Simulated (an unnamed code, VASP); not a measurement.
# The cost of calculations on IrAu

The system is a crystal of composition IrAu. A relaxation of cell and atoms at the r²SCAN level (2 atoms, 6×6×6 k mesh) finished in 3.6 s in the unnamed code, on 1 thread of an AMD EPYC 9R45 (Zen 5).

Starting cell: 2 atoms, space group Pm-3m, edges of 3.099 Å, angles of 90°, 14.88 Å³ per atom. Relaxation of cell and atoms, computed with the unnamed code. Settings: plane waves to 500 eV with PAW; a 6×6×6 k mesh; no spin polarisation. r²SCAN took 3.6 s on 1 thread of an AMD EPYC 9R45 (Zen 5). Result: relaxed volume 15.79 Å³/atom, no gap.

Starting cell: 2 atoms, space group Pm-3m, edges of 3.071 Å, angles of 90°, 14.48 Å³ per atom. Relaxation of cell and atoms, run with VASP 6.6.1. Settings: plane waves to 500 eV with PAW (Au, Ir); a 6×6×6 k mesh; no spin polarisation; PBE. Result: relaxed volume 16.12 Å³/atom, no gap.

The r²SCAN run was launched with `dft run input.yaml --threads 1 --pin off --max-ram 2560MiB --backend cpu --events-out ev --progress --plain --runs-dir out`.

Each time is the wall time of a single run on a shared host, where other jobs can slow it. The times of the unnamed code are those of a development build of December 2026. The results hold for the settings shown, and need not be converged.
